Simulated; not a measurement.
# Ba2MgGe2O7: results and run times by method

The system is a periodic cell of composition Ba2MgGe2O7. A run at the r²SCAN level (24 atoms, 3×3×4 k mesh) finished in 2.0 min, on 1 thread of an AMD EPYC 7R43 (Zen 3).

Cell: 24 atoms, space group P-42_1m, edges of 8.408, 8.408 and 5.584 Å, angles of 90°, 16.45 Å³ per atom. Single points with forces, stress, populations and field gradients, computed with an electronic-structure code. Settings: a 3×3×4 k mesh; no spin polarisation. Each one ran with 1 thread of an AMD EPYC 7R43 (Zen 3).
- PBE (plane waves to 420 eV with PAW): 70 s; gap 3.81 eV, pressure 2.7 GPa, largest force 0.541 eV/Å
- r²SCAN (plane waves to 500 eV with PAW): 2.0 min; gap 4.36 eV, pressure −0.9 GPa, largest force 0.113 eV/Å

No cost ratio is given, since the runs differ in settings.

The r²SCAN run was launched with `dft run input.yaml --threads 1 --pin off --max-ram 2560MiB --backend cpu --events-out ev --progress --plain --runs-dir out`.

Each time is the wall time of a single run on a host shared with other jobs, which makes it rough. The times of the program are those of a development build of December 2026. Gaps are read on the k mesh, which can miss the band edges. The results hold for the settings shown, and need not be converged.
